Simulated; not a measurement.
# The cost of calculations on CH3AlClF

CH3AlClF has 7 atoms, and is taken here as neutral and with spin multiplicity 1. A run at the r²SCAN-D4/def2-SVP level (79 basis functions) needed 6.0 s, on 1 thread of an Intel Xeon at 2.5 GHz (Skylake/Cascade Lake). Every run below took under ten seconds.

Neighbour distances: C–Cl 1.64 Å, Al–F 1.66 Å, Al–C 2.02 Å, Al–H 1.53 Å. No bond of normal length joins CHAlClF, H and H, which come within 0.81 Å. Single points, computed with an electronic-structure code. Each run used 1 thread of an Intel Xeon at 2.5 GHz (Skylake/Cascade Lake).
- r²SCAN-D4 (def2-SVP, 79 functions; no search from other starts): 6.0 s; energy −841.80354 hartree
- HF (STO-3G, 31 functions): 1.2 s; energy −830.59736 hartree

No ratio is drawn from the two times, since the runs differ in settings. A busy host probably lengthened the run of r²SCAN-D4/def2-SVP.

The r²SCAN-D4/def2-SVP run was launched with `dft run input.yaml --threads 1 --pin off --max-ram 2610MiB --events-out events.jsonl --progress --plain --runs-dir runs`.

Times are wall-clock times, each measured once on a host shared with other jobs, which makes it rough. The program was a development build of December 2026, and later builds may differ in speed. Unless noted, its times include a search for a lower state from other starts. Results belong to these settings; their convergence is not shown here.
